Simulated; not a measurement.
# What LDA and r²SCAN cost for MgMo14

The system is a supercell of composition MgMo14. A run at the r²SCAN level (15 atoms, 3×3×3 k mesh) needed 3.4 s, on one NVIDIA H100 GPU and 2 threads of an AMD EPYC 7R13 (Zen 3). Every run below took under ten seconds.

Cell: 15 atoms, edges of 6.323 Å, angles of 90°, 16.85 Å³ per atom. Single points with forces, computed with an electronic-structure code. Settings: a 3×3×3 k mesh; no spin polarisation. Each one ran with one NVIDIA H100 GPU and 2 threads of an AMD EPYC 7R13 (Zen 3).

| Method | Basis | Gap (eV) | Largest force (eV/Å) | Wall time |
| --- | --- | --- | --- | --- |
| LDA | PAW (an earlier set), 420 eV | none | 0.206 | 3.3 s |
| PBEsol | PAW (an earlier set), 420 eV | none | 0.120 | 3.7 s |
| r²SCAN | PAW (an earlier set), 500 eV | none | 0.091 | 3.4 s |

No ratio to LDA is drawn for r²SCAN, since the runs differ in settings.

Times are wall-clock times, each measured once on a shared host, where other jobs can slow it. Other jobs may have used the GPU too. The program was a development build of December 2026, and later builds may differ in speed. Results belong to these settings; their convergence is not shown here.
